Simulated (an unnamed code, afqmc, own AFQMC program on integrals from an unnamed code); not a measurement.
The cost of calculations on GaPNH

GaPNH has 4 atoms, and is taken here as neutral and with spin multiplicity 1. A run at the CCSDT(Q)/cc-pVTZ level (121 basis functions) finished in 15 s in the unnamed code, on one NVIDIA H100 GPU and 2 threads of an AMD EPYC 7R13 (Zen 3).

Neighbour distances: P–N 1.48 Å, Ga–H 1.71 Å. No bond of normal length joins GaH and PN, which come within 2.40 Å. The geometry need not be a minimum. Single points, computed with the unnamed code.

Method         Basis                    Energy (hartree)  Correlation energy (hartree)  Wall time  Hardware                                            Notes
PBE            cc-pVDZ (64 functions)   −2320.94337       –                             1.6 s      1 thread, Intel Xeon 6975P-C (Granite Rapids)       unrestricted
r²SCAN         cc-pVDZ (64 functions)   −2321.37413       –                             3.5 s      1 thread, Intel Xeon 6975P-C (Granite Rapids)       unrestricted
HF             cc-pVDZ (64 functions)   −2318.90380       –                             4.4 s      1 thread, Intel Xeon 6975P-C (Granite Rapids)       unrestricted
B3LYP          cc-pVDZ (64 functions)   −2321.51956       –                             3.3 s      1 thread, Intel Xeon 6975P-C (Granite Rapids)       unrestricted
PBE0           cc-pVDZ (64 functions)   −2320.99583       –                             3.6 s      1 thread, Intel Xeon 6975P-C (Granite Rapids)       unrestricted
ωB97M-V        cc-pVDZ (64 functions)   −2321.31062       –                             8.0 s      1 thread, Intel Xeon 6975P-C (Granite Rapids)       unrestricted
B2PLYP         cc-pVDZ (64 functions)   −2320.85781       –                             6.0 s      1 thread, Intel Xeon 6975P-C (Granite Rapids)       20 frozen orbitals; unrestricted
MP2            STO-3G (33 functions)    −2292.20581       −0.07874                      43 s       1 thread, Intel Xeon at 2.5 GHz                     20 frozen orbitals; unrestricted; also forces
RPA@PBE        cc-pVDZ (64 functions)   −2319.41395       −0.56378                      2.8 s      1 thread, Intel Xeon 6975P-C (Granite Rapids)       20 frozen orbitals; unrestricted
MRCISD+Q(2,2)  cc-pVDZ (64 functions)   −2319.27053       –                             5.5 s      1 thread, Intel Xeon 6975P-C (Granite Rapids)       frozen core
CCSD(T)        cc-pVDZ (64 functions)   −2319.27852       −0.37472                      24 s       1 thread, Intel Xeon 6975P-C (Granite Rapids)       20 frozen orbitals; unrestricted
CCSDT(Q)       cc-pVDZ (64 functions)   −2319.28407       −0.38026                      2.0 min    1 thread, Intel Xeon 6975P-C (Granite Rapids)       20 frozen orbitals; unrestricted
CCSDT(Q)       cc-pVTZ (121 functions)  −2319.46214       −0.46339                      15 s       1 × NVIDIA H100 + 2 threads, AMD EPYC 7R13 (Zen 3)  20 frozen orbitals

No ratio to PBE/cc-pVDZ is drawn for the higher levels, because of different hardware or settings or searches for a lower state. ⟨S²⟩ of the unrestricted determinant reaches 1.96, against 0.00 for a pure spin state. CCSDT(Q)/cc-pVDZ lies 5.55 millihartree below CCSD(T)/cc-pVDZ. The T1 diagnostic reaches 0.093, so coupled cluster is less dependable here than usual. A busy host probably lengthened several of these runs.

The geometry is the same as above. Single point, run with afqmc (an in-house AFQMC program). Settings: cc-pVDZ (64 functions); unrestricted; 14 correlated electrons; integrals made beforehand; AFQMC/HF (phaseless, with the HF trial state; statistical error 3.71 millihartree). Result: energy −2319.28933 hartree.

The CCSDT(Q)/cc-pVTZ run was launched with:
    dft run in.yaml --threads 2 --pin off --events-out ev --progress --plain --max-ram 24576MiB --backend cuda --devices 0, --max-vram 18GiB

Each time is the wall time of a single run on a host shared with other jobs, which makes it rough. Other jobs may have used the GPU too. The times of the unnamed code are those of a development build of December 2026. Unless noted, its times include a search for a lower state from other starts. The results hold for the settings shown, and need not be converged.
